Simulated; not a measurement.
# CH3AlOSb: results and run times by method

CH3AlOSb (SMILES [AlH3-][O][C]#[Sb]) has 7 atoms, and is taken here with a charge of −1 and with spin multiplicity 1. A run at the r²SCAN-D4/def2-SVPD level (123 basis functions) needed 2.6 s, on 2 threads of an Intel Xeon Platinum 8488C (Sapphire Rapids).

Neighbour distances: C–Sb 1.87 Å, Al–O 1.74 Å, C–O 1.24 Å, Al–H 1.60 Å. Single points, computed with an electronic-structure code. Hardware for each run: 2 threads of an Intel Xeon Platinum 8488C (Sapphire Rapids).

| Method | Basis | Energy (hartree) | HOMO–LUMO gap (eV) | Wall time | Notes |
| --- | --- | --- | --- | --- | --- |
| r²SCAN-D4 | def2-SVPD (123 functions) | −597.70286 | 3.56 | 2.6 s | no search from other starts; core potential |
| HF | STO-3G (49 functions) | −6603.24217 | – | 0.52 s |  |

No cost ratio is given, since the runs differ in settings.

The r²SCAN-D4/def2-SVPD run was launched with `dft run input.yaml --threads 2 --pin off --max-ram 4350MiB --events-out events.jsonl --progress --plain --runs-dir runs`.

Each time is the wall time of a single run on a shared host, where other jobs can slow it. The program was a development build of December 2026, and later builds may differ in speed. Unless noted, its times include a search for a lower state from other starts. Results belong to these settings; their convergence is not shown here.
